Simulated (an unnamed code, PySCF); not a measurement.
# Si2NH5ClF: results and run times by method

Si2NH5ClF (SMILES F[SiH2]N[SiH2]Cl) has 10 atoms, and is taken here as neutral and with spin multiplicity 3, which need not be its ground state. A run at the r²SCAN-D4/def2-SVP level (107 basis functions) took 5.1 s in the unnamed code, on 2 threads of an Arm Neoverse V2.

Neighbour distances include: Si–Cl 2.01 Å, Si–F 1.61 Å, Si–N 1.73 Å, Si–H 1.45 to 1.46 Å. Single point, run with the unnamed code. Settings: def2-SVP (107 functions); unrestricted; no search from other starts. r²SCAN-D4 took 5.1 s on 2 threads of an Arm Neoverse V2. Result: energy −1196.11404 hartree.

Another geometry was used too. Neighbour distances include: Si–Cl 2.06 Å, Si–F 1.60 Å, Si–N 1.71 to 1.72 Å, Si–H 1.48 Å. Single point, run with PySCF 2.14.0. Settings: def2-SVP (107 functions); unrestricted; density fitting with def2-universal-jkfit. HF result: energy −1193.62143 hartree, dipole 3.49 D.

The r²SCAN-D4 run was launched with `dft run input.yaml --threads 2 --pin off --max-ram 4350MiB --events-out events.jsonl --progress --plain --runs-dir runs`.

Times are wall-clock times, each measured once on a shared host, where other jobs can slow it. The unnamed code was a development build of December 2026, and later builds may differ in speed. Results belong to these settings; their convergence is not shown here.
